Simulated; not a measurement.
# The cost of calculations on W17Se35Br

The system is a supercell of composition W17Se35Br. A run at the HSE06 level (53 atoms, 1×1×1 shifted k mesh) finished in 2.2 min, on one NVIDIA H100 GPU and 2 threads of an AMD EPYC 7R13 (Zen 3), building on an earlier run.

Cell: 53 atoms, edges of 9.750, 9.750 and 12.826 Å, angles of 90°, 90° and 120°, 19.92 Å³ per atom. Single points with forces, run with an electronic-structure code. Settings: a 1×1×1 shifted k mesh; spin-polarised; total moment held. Each one ran with one NVIDIA H100 GPU and 2 threads of an AMD EPYC 7R13 (Zen 3).

| Method | Basis | Gap (eV) | Largest force (eV/Å) | Net moment (μB) | Wall time | Notes |
| --- | --- | --- | --- | --- | --- | --- |
| PBE | PAW (an earlier set), 550 eV | 0.22 | 0.024 | 1.00 | 6.1 s |  |
| r²SCAN | PAW (an earlier set), 500 eV | 0.36 | 0.418 | 1.00 | 9.2 s |  |
| HSE06 | PAW (an earlier set), 420 eV | – | 0.602 | – | 2.2 min | started from an earlier run; also populations, field gradients and analysis of states |

No ratio to PBE is drawn for r²SCAN or HSE06, since the runs differ in settings. At one k point in this cell, the results of HSE06 may be off.

Each time is the wall time of a single run on a host shared with other jobs, which makes it rough. Other jobs may have used the GPU too. The times of the program are those of a development build of December 2026. With spin, its times can include a search for a lower state. Gaps lie between the cell's highest filled and lowest empty level on the k mesh. The 1×1×1 mesh is coarse, and a denser one would cost more. The results hold for the settings shown, and need not be converged.
